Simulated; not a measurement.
# How long does CCSD(T) take for ZrN2H4I2?

ZrN2H4I2 (SMILES [NH2][Zr]([NH2])([I])[I]) has 9 atoms, and is taken here as neutral and with spin multiplicity 1. A run at the CCSD(T)/def2-SVP level (131 basis functions) needed 44 s, on 4 threads of an Arm Neoverse V1. Every run below took under a minute.

Neighbour distances: Zr–I 2.73 Å, Zr–N 2.00 Å, N–H 1.01 Å. Single points, run with an electronic-structure code. Settings: core potential. Hardware for each run: 4 threads of an Arm Neoverse V1.

| Method | Basis | Energy (hartree) | Correlation energy (hartree) | HOMO–LUMO gap (eV) | Dipole (D) | Wall time | Notes |
| --- | --- | --- | --- | --- | --- | --- | --- |
| LDA | def2-TZVPP (274 functions) | −752.82248 | – | 3.53 | – | 2.0 s |  |
| BLYP-D4 | def2-TZVPP (274 functions) | −754.51523 | – | 3.54 | – | 3.5 s |  |
| B97M-V | def2-TZVPP (274 functions) | −754.63160 | – | 4.06 | – | 17 s |  |
| r²SCAN-D4 | def2-TZVPP (274 functions) | −754.87362 | – | 4.03 | 3.53 | 8.5 s | also forces |
| HSE06-D4 | def2-TZVPP (274 functions) | −754.55546 | – | 4.75 | – | 7.0 s |  |
| LC-ωPBE | def2-TZVPP (274 functions) | −754.68174 | – | 10.19 | – | 4.7 s |  |
| PBE0-D4 | def2-TZVPP (274 functions) | −754.56552 | – | 5.51 | – | 6.0 s |  |
| PBE-QIDH | def2-TZVPP (274 functions) | −754.18309 | – | – | – | 12 s | 10 frozen orbitals |
| MP2 | def2-TZVPP (274 functions) | −753.15521 | −1.78018 | – | – | 7.5 s | 10 frozen orbitals |
| RPA@PBE | def2-TZVPP (274 functions) | −753.73077 | −2.42820 | – | – | 12 s | 10 frozen orbitals |
| CCSD(T) | def2-SVP (131 functions) | −752.09523 | −0.88888 | – | – | 44 s | 10 frozen orbitals |

With matching settings and hardware, PBE-QIDH/def2-TZVPP took about 6.0 times as long as LDA/def2-TZVPP, MP2/def2-TZVPP about 3.8 times and RPA@PBE/def2-TZVPP about 5.8 times. No ratio to LDA/def2-TZVPP is drawn for r²SCAN-D4/def2-TZVPP or CCSD(T)/def2-SVP, since the runs differ in settings.

The CCSD(T)/def2-SVP run was launched with `dft run in.yaml --threads 4 --pin off --events-out ev --progress --plain --max-ram 11315MiB`.

Times are wall-clock times, each measured once on a shared host, where other jobs can slow it. The times of the program are those of a development build of December 2026. Unless noted, its times include a search for a lower state from other starts. The results hold for the settings shown, and need not be converged.
